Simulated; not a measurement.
# What PBEsol and HSE06 cost for LiGa47O72

The system is a supercell of composition LiGa47O72. A relaxation of the atoms at the HSE06 level (120 atoms, 1×1×1 shifted k mesh) took 3.8 min, on one NVIDIA GB200 GPU and 8 threads of an Arm Neoverse V2. Every run below took under five minutes.

Starting cell: 120 atoms, edges of 12.277, 9.142 and 11.621 Å, angles of 90°, 103.7° and 90°, 10.56 Å³ per atom. Relaxation of the atoms, run with an electronic-structure code. Further output: populations and analysis of states. Settings: plane waves to 420 eV with PAW; a 1×1×1 shifted k mesh; spin-polarised; symmetry off. HSE06 took 3.8 min on one NVIDIA GB200 GPU and 8 threads of an Arm Neoverse V2. Result: gap 1.77 eV, net moment 2.00 μB.

Starting cell: 120 atoms, edges of 12.277, 9.142 and 11.621 Å, angles of 90°, 103.7° and 90°, 10.56 Å³ per atom. Its atoms' positions may differ from those above. Relaxation of the atoms, computed with an electronic-structure code. Further output: populations. Settings: plane waves to 420 eV with PAW; a 1×1×1 shifted k mesh; no spin polarisation; symmetry off. PBEsol took 15 s on one NVIDIA GB300 GPU and 8 threads of an Arm Neoverse V2. Result: gap 0.05 eV.

The HSE06 run was launched with `dft run in.yaml --threads 8 --pin off --max-ram 118750MiB --runs-dir r --events-out ev --progress --plain --backend cuda --devices 0, --max-vram 170GiB`.

Each time is the wall time of a single run on a host shared with other jobs, which makes it rough. Other jobs may have used the GPU too. The times of the program are those of a development build of December 2026. With spin, its times can include a search for a lower state. Gaps lie between the cell's highest filled and lowest empty level on the k mesh. Results belong to these settings; their convergence is not shown here.
